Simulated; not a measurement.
# GaAlAs2: results and run times by method

GaAlAs2 has 4 atoms, and is taken here with a charge of +1 and with spin multiplicity 2. A run at the PBE0-D4/def2-TZVP level (181 basis functions) finished in 9.0 s, on 4 threads of an Arm Neoverse V2. Every run below took under a minute.

Neighbour distances: As–As 2.29 Å, Ga–As 2.66 Å, Al–As 2.62 Å. Single points, run with an electronic-structure code. Settings: def2-TZVP (181 functions); unrestricted; no search from other starts. Hardware for each run: 4 threads of an Arm Neoverse V2.
- PBE-D4 (started from an earlier run): 4.1 s; energy −6637.76107 hartree
- r²SCAN-D4 (started from an earlier run): 12 s; energy −6638.77648 hartree
- PBE0-D4: 9.0 s; energy −6637.93247 hartree

No ratio to PBE-D4 is drawn for r²SCAN-D4 or PBE0-D4, because of different settings or a start from an earlier run.

The PBE0-D4 run was launched with `dft run in.yaml --threads 4 --pin off --events-out ev --progress --plain --max-ram 4787MiB`.

Each time is the wall time of a single run on a host shared with other jobs, which makes it rough. The times of the program are those of a development build of December 2026. Results belong to these settings; their convergence is not shown here.
